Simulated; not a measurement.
# Timings for Mg32O31F: PBEsol and HSE06

The system is a supercell of composition Mg32O31F with a charge of −1 per cell. A run at the HSE06 level (64 atoms, 1×1×1 shifted k mesh) finished in 8.7 s, on one NVIDIA GB200 GPU and 8 threads of an Arm Neoverse V2. Every run below took under ten seconds.

Cell: 64 atoms, edges of 8.429 Å, angles of 90°, 9.36 Å³ per atom. Single point with forces, populations and analysis of states, run with an electronic-structure code. Settings: plane waves to 420 eV with PAW; a 1×1×1 shifted k mesh; no spin polarisation; symmetry off. HSE06 took 8.7 s on one NVIDIA GB200 GPU and 8 threads of an Arm Neoverse V2. Result: gap 1.64 eV, largest force 0.050 eV/Å.

At one k point in this cell, the results of HSE06 may be off.

Starting cell: 64 atoms, edges of 8.429 Å, angles of 90°, 9.36 Å³ per atom. Its atoms' positions may differ from those above. Relaxation of the atoms, computed with an electronic-structure code. Further output: populations. Settings: plane waves to 420 eV with PAW; a 1×1×1 shifted k mesh; no spin polarisation; symmetry off. PBEsol took 3.3 s on one NVIDIA GB200 GPU and 8 threads of an Arm Neoverse V2. Result: gap 1.32 eV.

The HSE06 run was launched with `dft run in.yaml --threads 8 --pin off --max-ram 118750MiB --runs-dir r --events-out ev --progress --plain --backend cuda --devices 0, --max-vram 170GiB`.

Times are wall-clock times, each measured once on a shared host, where other jobs can slow it. Other jobs may have used the GPU too. The times of the program are those of a development build of December 2026. Gaps lie between the cell's highest filled and lowest empty level on the k mesh. The 1×1×1 mesh is coarse, and a denser one would cost more. Results belong to these settings; their convergence is not shown here.
